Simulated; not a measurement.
# AgAlTe2 at 3 levels of theory: results, times and hardware

The system is a crystal of composition AgAlTe2. A run at the HSE06 level (4 atoms, 6×6×2 k mesh) finished in 2.3 min, on 4 threads of an Arm Neoverse N1.

Cell: 4 atoms, space group P3m1, edges of 4.274, 4.274 and 7.364 Å, angles of 90°, 90° and 120°, 29.13 Å³ per atom. Single points with forces, stress and bands on a path, run with an electronic-structure code. Settings: no spin polarisation. Each one ran with 4 threads of an Arm Neoverse N1.

| Method | Basis | k mesh | Gap (eV) | Pressure (GPa) | Largest force (eV/Å) | Wall time | Notes |
| --- | --- | --- | --- | --- | --- | --- | --- |
| PBE | PAW, 420 eV | 6×6×4 | none | 4.6 | 0.193 | 6.4 s |  |
| r²SCAN | PAW, 500 eV | 6×6×4 | none | 3.4 | 0.002 | 14 s | also fields on a grid |
| HSE06 | PAW, 420 eV | 6×6×2 | 0.09 | 3.4 | 0.087 | 2.3 min |  |

No ratio to PBE is drawn for r²SCAN or HSE06, since the runs differ in settings.

The HSE06 run was launched with `dft run input.yaml --threads 4 --pin off --max-ram 3686MiB --backend cpu --events-out ev --progress --plain --runs-dir out`.

Times are wall-clock times, each measured once on a shared host, where other jobs can slow it. The program was a development build of December 2026, and later builds may differ in speed. Gaps are read on the k mesh, which can miss the band edges. Results belong to these settings; their convergence is not shown here.
